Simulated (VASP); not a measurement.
# The cost of calculations on In2Te2O

The system is a crystal of composition In2Te2O. A run at the r²SCAN level (10 atoms, 4×4×4 k mesh) needed 51 min in VASP, with 1 MPI rank on an Intel Xeon.

Cell: 10 atoms, space group Cmc2_1, edges of 7.268, 7.268 and 7.173 Å, angles of 90°, 90° and 62.5°, 33.61 Å³ per atom. Single points with forces and stress, run with VASP 6.6.1. Settings: a 4×4×4 k mesh; no spin polarisation.
- PBE (plane waves to 520 eV with PAW (In_d, O, Te)): 7.7 min with 1 MPI rank on an Intel Xeon 6975P-C (Granite Rapids); gap 1.18 eV, pressure 0.1 GPa, largest force 0.062 eV/Å
- r²SCAN (plane waves to 660 eV with PAW (In_d, O, Te); also fields on a grid): 51 min with 1 MPI rank on an Intel Xeon; gap 1.54 eV, pressure −1.4 GPa, largest force 0.313 eV/Å

No cost ratio is given, since the runs differ in hardware and settings. The time of r²SCAN includes a first step with PBE, which took 12 min.

Each step of the r²SCAN run was launched with `mpirun -np 1 vasp_std > vasp.out`.

Each time is the wall time of a single run on a host shared with other jobs, which makes it rough. Gaps are read on the k mesh, which can miss the band edges. Results belong to these settings; their convergence is not shown here.
